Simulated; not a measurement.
How long does CCSD(T) take for C2H7AlOSn?

C2H7AlOSn (SMILES C=C[O][AlH][SnH3]) has 12 atoms, and is taken here as neutral and with spin multiplicity 1. A run at the CCSD(T)/def2-TZVPP level (283 basis functions) finished in 8.5 s, on one NVIDIA H100 GPU and 2 threads of an AMD EPYC 7R13 (Zen 3).

Neighbour distances include: Al–Sn 2.64 Å, Al–O 1.70 Å, C–O 1.34 Å, C–C 1.33 Å. Single points, computed with an electronic-structure code. Settings: core potential. Each run used one NVIDIA H100 GPU and 2 threads of an AMD EPYC 7R13 (Zen 3).

Method     Basis                       Energy (hartree)  Correlation energy (hartree)  HOMO–LUMO gap (eV)  Dipole (D)  Wall time  Notes
PBE-D4     def2-TZVPP (283 functions)  −612.12145        –                             3.29                0.63        2.3 s      also forces
r²SCAN-D4  def2-TZVPP (283 functions)  −612.41728        –                             3.70                0.66        2.6 s      also forces
PBE0-D4    def2-TZVPP (283 functions)  −612.16547        –                             5.15                –           2.9 s
ωB97M-V    def2-TZVPP (283 functions)  −612.31179        –                             9.06                0.77        6.5 s      also forces
ωB97X-V    def2-TZVPP (283 functions)  −612.34188        –                             9.37                –           4.2 s
B2PLYP     def2-TZVPP (283 functions)  −611.99810        –                             –                   –           5.0 s      12 frozen orbitals
MP2        def2-QZVPP (533 functions)  −611.26478        −1.22598                      –                   –           5.0 s      12 frozen orbitals
CCSD(T)    def2-TZVPP (283 functions)  −611.06615        −1.04343                      –                   –           8.5 s      12 frozen orbitals

No ratio to PBE-D4/def2-TZVPP is drawn for the higher levels, because of different settings or a GPU on a shared host.

The CCSD(T)/def2-TZVPP run was launched with:
    dft run in.yaml --threads 2 --pin off --events-out ev --progress --plain --max-ram 22528MiB --backend cuda --devices 0, --max-vram 18GiB

Times are wall-clock times, each measured once on a shared host, where other jobs can slow it. Other jobs may have used the GPU too. The program was a development build of December 2026, and later builds may differ in speed. Unless noted, its times include a search for a lower state from other starts. Results belong to these settings; their convergence is not shown here.
